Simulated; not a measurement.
What PBE and CCSD(T) cost for CH15NO3Si4

CH15NO3Si4 has 24 atoms, and is taken here as neutral and with spin multiplicity 1. A run at the CCSD(T)/def2-TZVPP level (533 basis functions) needed 68 s, on one NVIDIA H100 GPU and 4 threads of an AMD EPYC 7R13 (Zen 3).

Neighbour distances include: Si–O 1.62 to 1.64 Å, Si–N 1.74 Å, Si–C 1.85 Å, Si–H 1.48 to 1.49 Å. No bond of normal length joins CH11NO2Si3 and SiH4O, which come within 1.83 Å. The geometry need not be a minimum. Single points, run with an electronic-structure code.

Method     Basis                        Energy (hartree)  Correlation energy (hartree)  HOMO–LUMO gap (eV)  Wall time  Hardware                                            Notes
BLYP-D4    def2-TZVPP (533 functions)   −1485.92043       –                             –                   13 s       1 × NVIDIA H100 + 4 threads, AMD EPYC 7R13 (Zen 3)
PBE-D4     def2-TZVPP (533 functions)   −1485.00905       –                             –                   10 s       1 × NVIDIA H100 + 4 threads, AMD EPYC 7R13 (Zen 3)
B97M-V     def2-TZVPP (533 functions)   −1485.61972       –                             –                   15 s       1 × NVIDIA H100 + 4 threads, AMD EPYC 7R13 (Zen 3)
r²SCAN-D4  def2-TZVPP (533 functions)   −1485.72164       –                             –                   12 s       1 × NVIDIA H100 + 4 threads, AMD EPYC 7R13 (Zen 3)
HF         STO-3G (76 functions)        −1463.95172       –                             –                   0.65 s     4 threads, AMD EPYC 7R13 (Zen 3)
B3LYP-D4   def2-TZVPP (533 functions)   −1486.12726       –                             –                   11 s       1 × NVIDIA H100 + 4 threads, AMD EPYC 7R13 (Zen 3)
PBE0-D4    def2-TZVPP (533 functions)   −1485.14900       –                             8.06                14 s       1 × NVIDIA H100 + 4 threads, AMD EPYC 7R13 (Zen 3)
ωB97M-V    def2-TZVPP (533 functions)   −1485.77635       –                             –                   14 s       1 × NVIDIA H100 + 4 threads, AMD EPYC 7R13 (Zen 3)
PBE-QIDH   def2-TZVPP (533 functions)   −1484.76295       –                             –                   11 s       1 × NVIDIA H100 + 4 threads, AMD EPYC 7R13 (Zen 3)  25 frozen orbitals
MP2        def2-QZVPP (1015 functions)  −1483.65674       −1.73739                      –                   16 s       1 × NVIDIA H100 + 4 threads, AMD EPYC 7R13 (Zen 3)  25 frozen orbitals
RPA@PBE    def2-TZVPP (533 functions)   −1484.45255       −2.71455                      –                   12 s       1 × NVIDIA H100 + 4 threads, AMD EPYC 7R13 (Zen 3)  25 frozen orbitals
CCSD(T)    def2-TZVPP (533 functions)   −1483.63028       −1.76503                      –                   68 s       1 × NVIDIA H100 + 4 threads, AMD EPYC 7R13 (Zen 3)  25 frozen orbitals

No ratio to PBE-D4/def2-TZVPP is drawn for the higher levels, because of different settings or a GPU on a shared host.

The CCSD(T)/def2-TZVPP run was launched with:
    dft run in.yaml --threads 4 --pin off --events-out ev --progress --plain --max-ram 66560MiB --backend cuda --devices 0, --max-vram 37GiB

Times are wall-clock times, each measured once on a host shared with other jobs, which makes it rough. Other jobs may have used the GPU too. The program was a development build of December 2026, and later builds may differ in speed. Unless noted, its times include a search for a lower state from other starts. The results hold for the settings shown, and need not be converged.
